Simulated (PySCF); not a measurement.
C3H6S at 7 levels of theory: results, times and hardware

C3H6S (SMILES C=CSC) has 10 atoms, and is taken here as neutral and with spin multiplicity 1. A run at the CCSD/6-311G** level (116 basis functions) finished in 97 s in PySCF, on 1 thread of an Intel Xeon at 2.5 GHz (Skylake/Cascade Lake).

Neighbour distances: C–S 1.74 to 1.80 Å, C–C 1.33 Å, C–H 1.08 to 1.09 Å. Single points, run with PySCF 2.14.0.

Method  Basis                        Energy (hartree)  Correlation energy (hartree)  HOMO–LUMO gap (eV)  Dipole (D)  Wall time  Hardware                                                Notes
PBE     cc-pVDZ (90 functions)       −515.75531        –                             4.27                1.50        1.7 min    1 thread, Intel Xeon at 2.5 GHz (Skylake/Cascade Lake)  also forces
r²SCAN  ANO-RCC-VDZP (90 functions)  −517.17646        –                             4.61                1.56        46 s       1 thread, Arm Neoverse V2                               sfX2C
HF      def2-SVP (90 functions)      −514.38252        –                             12.68               1.62        23 s       1 thread, Intel Xeon at 2.5 GHz (Skylake/Cascade Lake)  also forces
B3LYP   6-31G* (76 functions)        −516.09086        –                             6.06                1.61        77 s       1 thread, Intel Xeon at 2.5 GHz (Skylake/Cascade Lake)  Cartesian functions; also forces
PBE0    def2-SVP (90 functions)      −515.59237        –                             6.34                1.56        83 s       1 thread, Intel Xeon at 2.5 GHz (Skylake/Cascade Lake)  also forces
MP2     3-21G (52 functions)         −512.29692        −0.32760                      –                   –           12 s       1 thread, Intel Xeon at 2.5 GHz (Skylake/Cascade Lake)  8 frozen orbitals; also forces
CCSD    6-311G** (116 functions)     −515.24964        −0.62009                      –                   –           97 s       1 thread, Intel Xeon at 2.5 GHz (Skylake/Cascade Lake)  8 frozen orbitals

No ratio to PBE/cc-pVDZ is drawn for the higher levels, since the runs differ in hardware or settings. A busy host probably lengthened the run of MP2/3-21G.

Another geometry was used too. Neighbour distances: C–S 1.75 to 1.80 Å, C–C 1.34 Å, C–H 1.09 to 1.10 Å. NMR calculations, computed with PySCF 2.14.0 (with in-house routines). Settings: pcSseg-2 (235 functions); density fitting. Each run used 1 thread of an Arm Neoverse V2.

Method  Mean C shielding (ppm)  Mean H shielding (ppm)  HOMO–LUMO gap (eV)  Wall time
PBE     84.0                    27.23                   4.11                21 s
PBE0    87.3                    27.31                   6.11                15 s

At the same numerical settings on the same kind of machine, PBE0 took about 0.72 times as long as PBE. A ratio under one can come from fewer iterations or a quieter host.

The CCSD/6-311G** run was launched with:
    OMP_NUM_THREADS=1 python run.py

Each time is the wall time of a single run on a shared host, where other jobs can slow it. The results hold for the settings shown, and need not be converged.
